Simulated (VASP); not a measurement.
# AcC at 3 levels of theory: results, times and hardware

The system is a crystal of composition AcC. A run at the HSE06 level (2 atoms, 6×6×6 k mesh) took 26 min in VASP, with 1 MPI rank on an Intel Xeon.

Cell: 2 atoms, space group Pm-3m, edges of 3.420 Å, angles of 90°, 20.00 Å³ per atom. Single points, computed with VASP 6.6.1. Settings: no spin polarisation.
- PBE (plane waves to 520 eV with PAW (Ac, C); 10×10×10 mesh): 18 s with 1 MPI rank on an Intel Xeon 6975P-C (Granite Rapids); no gap, pressure 0.0 GPa
- r²SCAN (plane waves to 800 eV with PAW (Ac, C); 10×10×10 mesh): 83 s with 1 MPI rank on an Intel Xeon; no gap, pressure 0.3 GPa
- HSE06 (plane waves to 520 eV with PAW (Ac, C); 6×6×6 mesh): 26 min with 1 MPI rank on an Intel Xeon; no gap, pressure −0.3 GPa

No ratio to PBE is drawn for r²SCAN or HSE06, since the runs differ in hardware and settings. The times of r²SCAN and HSE06 include a first step with PBE, which took 24 s and 9.7 s.

Each step of the HSE06 run was launched with `mpirun -np 1 vasp_std > vasp.out`.

Times are wall-clock times, each measured once on a shared host, where other jobs can slow it. Results belong to these settings; their convergence is not shown here.
